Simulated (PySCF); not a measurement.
# What LDA and HSE06 cost for C3H2CuN2

C3H2CuN2 has 8 atoms, and is taken here with a charge of +1 and with spin multiplicity 1. A run at the HSE06/def2-TZVP level (212 basis functions) finished in 35 s in PySCF, on 1 thread of an AMD EPYC 7B13 (Zen 3). Every run below took under a minute.

Neighbour distances: Cu–N 1.88 Å, C–N 1.15 Å, C–C 1.46 Å, C–H 1.10 Å. Single points, computed with PySCF 2.14.0 (with in-house routines). Settings: def2-TZVP (212 functions); density fitting. Each run used 1 thread of an AMD EPYC 7B13 (Zen 3).

| Method | Energy (hartree) | HOMO–LUMO gap (eV) | Wall time |
| --- | --- | --- | --- |
| LDA | −1860.65069 | 3.11 | 25 s |
| HF | −1862.46103 | 12.50 | 3.7 s |
| HSE06 | −1864.85772 | 5.23 | 35 s |
| PBE0-D3(BJ) | −1864.83817 | 6.04 | 9.6 s |
| ωB97X-D3(BJ) | −1865.38781 | 10.67 | 12 s |

On like hardware and at like settings, PBE0-D3(BJ) took about 0.38 times as long as LDA. A ratio under one can come from fewer iterations or a quieter host.

Times are wall-clock times, each measured once on a shared host, where other jobs can slow it. The results hold for the settings shown, and need not be converged.
